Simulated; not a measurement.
# What LDA and HSE06 cost for InSi10N16

The system is a supercell of composition InSi10N16 with a charge of −4 per cell. A run at the HSE06 level (27 atoms, 1×1×1 shifted k mesh) finished in 17 s, on 8 threads of an Intel Xeon 6975P-C (Granite Rapids).

Cell: 27 atoms, edges of 7.663, 7.663 and 5.852 Å, angles of 90°, 90° and 120°, 11.02 Å³ per atom. Single points with forces, computed with an electronic-structure code. Settings: a 1×1×1 shifted k mesh; spin-polarised; total moment held. Hardware for each run: 8 threads of an Intel Xeon 6975P-C (Granite Rapids).

| Method | Basis | Gap (eV) | Largest force (eV/Å) | Net moment (μB) | Wall time |
| --- | --- | --- | --- | --- | --- |
| LDA | PAW (an earlier set), 420 eV | 0.78 | 0.418 | 1.00 | 1.9 s |
| PBEsol | PAW (an earlier set), 420 eV | 0.91 | 0.136 | 1.00 | 1.7 s |
| r²SCAN | PAW (an earlier set), 500 eV | 1.53 | 0.474 | 1.00 | 4.8 s |
| HSE06 | PAW (an earlier set), 420 eV | 2.61 | 0.519 | 1.00 | 17 s |

No ratio to LDA is drawn for r²SCAN or HSE06, because of different settings or searches for a lower state. The gap is 1.83 eV wider with HSE06 than with LDA. At one k point in this cell, the results of HSE06 may be off.

The HSE06 run was launched with `dft run input.yaml --threads 8 --pin off --max-ram 18841MiB --backend cpu --events-out ev --progress --plain --runs-dir out`.

Each time is the wall time of a single run on a host shared with other jobs, which makes it rough. The times of the program are those of a development build of December 2026. With spin, its times can include a search for a lower state. Gaps lie between the cell's highest filled and lowest empty level on the k mesh. The 1×1×1 mesh is coarse, and a denser one would cost more. The results hold for the settings shown, and need not be converged.
